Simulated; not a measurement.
# The cost of calculations on GaSnGeH3O

GaSnGeH3O has 7 atoms, and is taken here as neutral and with spin multiplicity 1. A run at the r²SCAN-D4/def2-SVP level (119 basis functions) took 2.8 s, on 2 threads of an Arm Neoverse V1.

Neighbour distances include: Sn–Ge 2.68 Å, Ge–O 1.74 Å, Ga–O 1.82 Å, Sn–H 1.76 to 1.77 Å. Single points, run with an electronic-structure code. Each one ran with 2 threads of an Arm Neoverse V1.

| Method | Basis | Energy (hartree) | Wall time | Notes |
| --- | --- | --- | --- | --- |
| r²SCAN-D4 | def2-SVP (119 functions) | −4292.65862 | 2.8 s | no search from other starts; core potential |
| HF | STO-3G (71 functions) | −9991.43052 | 8.7 s |  |

No ratio is drawn from the two times, since the runs differ in settings.

The r²SCAN-D4/def2-SVP run was launched with `dft run input.yaml --threads 2 --pin off --max-ram 4350MiB --events-out events.jsonl --progress --plain --runs-dir runs`.

Times are wall-clock times, each measured once on a shared host, where other jobs can slow it. The program was a development build of December 2026, and later builds may differ in speed. Unless noted, its times include a search for a lower state from other starts. The results hold for the settings shown, and need not be converged.
